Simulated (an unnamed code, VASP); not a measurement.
# The cost of calculations on Rb2PdHg2Cl8

The system is a crystal of composition Rb2PdHg2Cl8. A relaxation of cell and atoms at the r²SCAN level (13 atoms, 4×4×2 k mesh) took 4.1 min in the unnamed code, on 2 threads of an Arm Neoverse V1, building on an earlier run.

Starting cell: 13 atoms, space group C2/m, edges of 6.700, 6.700 and 9.889 Å, angles of 72.9°, 72.9° and 61.6°, 28.22 Å³ per atom. Relaxation of cell and atoms, run with the unnamed code. Further output: DOS, populations and fields on a grid. Settings: plane waves to 500 eV with PAW; a 4×4×2 k mesh; no spin polarisation; started from an earlier run. r²SCAN took 4.1 min on 2 threads of an Arm Neoverse V1. Result: relaxed volume 28.33 Å³/atom, gap 2.03 eV.

Another cell: 13 atoms, space group C2/m, edges of 6.732, 6.732 and 9.937 Å, angles of 72.9°, 72.9° and 61.6°, 28.63 Å³ per atom. Single point with forces, stress and fields on a grid, run with VASP 6.6.1. Settings: plane waves to 500 eV with PAW (Cl, Hg, Pd, Rb_sv); a 5×5×3 k mesh; no spin polarisation; PBE+U (U = 1.92 eV on Pd), with 4 MPI ranks on an Intel Xeon Platinum 8375C (Ice Lake). Result: gap 2.14 eV, pressure 1.4 GPa, largest force 0.536 eV/Å.

The forces show that the atoms are well away from equilibrium.

The r²SCAN run was launched with `dft run input.yaml --threads 2 --pin off --max-ram 3584MiB --backend cpu --events-out ev --progress --plain --runs-dir out`.

Each time is the wall time of a single run on a host shared with other jobs, which makes it rough. The times of the unnamed code are those of a development build of December 2026. Gaps are read on the k mesh, which can miss the band edges. Results belong to these settings; their convergence is not shown here.
